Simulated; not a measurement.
# What PBEsol and HSE06 cost for AuGe24

The system is a supercell of composition AuGe24 with a charge of +1 per cell. A run at the HSE06 level (25 atoms, 1×1×1 shifted k mesh) took 14 s, on one NVIDIA H100 GPU and 4 threads of an AMD EPYC 7R13 (Zen 3). Every run below took under a minute.

Cell: 25 atoms, edges of 8.026, 8.026 and 12.040 Å, angles of 60°, 21.94 Å³ per atom. Single point with forces, populations and analysis of states, run with an electronic-structure code. Settings: plane waves to 420 eV with PAW; a 1×1×1 shifted k mesh; no spin polarisation; symmetry off. HSE06 took 14 s on one NVIDIA H100 GPU and 4 threads of an AMD EPYC 7R13 (Zen 3). Result: largest force 0.221 eV/Å.

At one k point in this cell, the results of HSE06 may be off.

Starting cell: 25 atoms, edges of 8.026, 8.026 and 12.040 Å, angles of 60°, 21.94 Å³ per atom. Its atoms' positions may differ from those above. Relaxation of the atoms, computed with an electronic-structure code. Further output: populations. Settings: plane waves to 420 eV with PAW; a 1×1×1 shifted k mesh; no spin polarisation; symmetry off. PBEsol took 8.2 s on one NVIDIA H100 GPU and 4 threads of an AMD EPYC 7R13 (Zen 3). Result: gap 0.89 eV.

The HSE06 run was launched with `dft run in.yaml --threads 4 --pin off --max-ram 38950MiB --runs-dir r --events-out ev --progress --plain --backend cuda --devices 0, --max-vram 37GiB`.

Times are wall-clock times, each measured once on a host shared with other jobs, which makes it rough. Other jobs may have used the GPU too. The program was a development build of December 2026, and later builds may differ in speed. Gaps lie between the cell's highest filled and lowest empty level on the k mesh. The 1×1×1 mesh is coarse, and a denser one would cost more. Results belong to these settings; their convergence is not shown here.
